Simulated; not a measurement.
# The cost of calculations on Fe3AlN4

The system is a crystal of composition Fe3AlN4. A run at the r²SCAN level (8 atoms, 4×4×4 k mesh) took 19 s, on 2 threads of a virtual AMD Turin (Zen 5). Every run below took under a minute.

Starting cell: 8 atoms, space group P-43m, edges of 4.578 Å, angles of 90°, 11.99 Å³ per atom. Relaxation of cell and atoms, run with an electronic-structure code. Further output: populations. Settings: plane waves to 420 eV with PAW; a 4×4×4 k mesh; spin-polarised. PBEsol took 42 s on 2 threads of an AMD EPYC 7R43 (Zen 3). Result: relaxed volume 9.54 Å³/atom, no gap.

Another cell: 8 atoms, space group P-43m, edges of 4.575 Å, angles of 90°, 11.97 Å³ per atom. Single point with forces, stress and populations, run with an electronic-structure code. Settings: plane waves to 500 eV with PAW; a 4×4×4 k mesh; spin-polarised. r²SCAN took 19 s on 2 threads of a virtual AMD Turin (Zen 5). Result: no gap, pressure −9.9 GPa, largest force 0.368 eV/Å, net moment 12.93 μB.

The r²SCAN run was launched with `dft run input.yaml --threads 2 --pin off --max-ram 5120MiB --backend cpu --events-out ev --progress --plain --runs-dir out`.

Times are wall-clock times, each measured once on a shared host, where other jobs can slow it. The times of the program are those of a development build of December 2026. With spin, its times can include a search for a lower state. Some runs may not have reached the lowest state. Results belong to these settings; their convergence is not shown here.
